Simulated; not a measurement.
# Timings for C4H7NOSi: r²SCAN, CCSD(T) and more

C4H7NOSi (SMILES Nc1cc([SiH3])co1) has 14 atoms, and is taken here as neutral and with spin multiplicity 1. A run at the CCSD(T)/def2-SVP level (137 basis functions) finished in 80 s, on 2 threads of an AMD EPYC (Zen 3). Every run below took under five minutes.

Neighbour distances include: Si–C 1.86 Å, C–O 1.35 to 1.37 Å, C–N 1.38 Å, C–C 1.37 to 1.45 Å. Single points, computed with an electronic-structure code. Hardware for each run: 2 threads of an AMD EPYC (Zen 3).
- MP2 (def2-TZVPP, 326 functions; 11 frozen orbitals): 40 s; energy −575.08255 hartree, correlation energy −1.19831 hartree
- CCSD(T) (def2-SVP, 137 functions; 11 frozen orbitals): 80 s; energy −574.51606 hartree, correlation energy −1.05923 hartree

No cost ratio is given, since the runs differ in settings.

Another geometry was used too. Neighbour distances include: Si–C 1.87 Å, C–O 1.35 to 1.36 Å, C–N 1.38 Å, C–C 1.36 to 1.43 Å. Single point, run with an electronic-structure code. Settings: def2-SVP (137 functions); no search from other starts. r²SCAN-D4 took 6.3 s on 2 threads of an AMD EPYC (Zen 3). Result: energy −575.59142 hartree, HOMO–LUMO gap 4.32 eV.

The CCSD(T)/def2-SVP run was launched with `dft run input.yaml --threads 2 --pin off --max-ram 5220MiB --events-out events.jsonl --progress --plain --runs-dir runs`.

Each time is the wall time of a single run on a host shared with other jobs, which makes it rough. The program was a development build of December 2026, and later builds may differ in speed. Unless noted, its times include a search for a lower state from other starts. Results belong to these settings; their convergence is not shown here.
